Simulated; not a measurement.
Timings for Ti3Cl3: PBE, PBE0 and more

Ti3Cl3 has 6 atoms, and is taken here with a charge of +1 and with spin multiplicity 3, which need not be its ground state. A run at the PBE0-D4/def2-TZVP level (246 basis functions) took 51 s, on 4 threads of an Arm Neoverse V2. Every run below took under a minute.

Neighbour distances: Ti–Ti 1.96 to 2.58 Å, Ti–Cl 2.24 to 2.63 Å. Single points, run with an electronic-structure code. Settings: def2-TZVP (246 functions); unrestricted; no search from other starts. Each one ran with 4 threads of an Arm Neoverse V2.

Method     Energy (hartree)  Wall time  Notes
PBE-D4     −3927.72589       12 s       started from an earlier run
r²SCAN-D4  −3928.74505       36 s       started from an earlier run
PBE0-D4    −3927.83700       51 s

No ratio to PBE-D4 is drawn for r²SCAN-D4 or PBE0-D4, because of different settings or a start from an earlier run. ⟨S²⟩ of the unrestricted determinant reaches 3.06, against 2.00 for a pure spin state.

The PBE0-D4 run was launched with:
    dft run in.yaml --threads 4 --pin off --events-out ev --progress --plain --max-ram 4787MiB

Each time is the wall time of a single run on a shared host, where other jobs can slow it. The program was a development build of December 2026, and later builds may differ in speed. The results hold for the settings shown, and need not be converged.
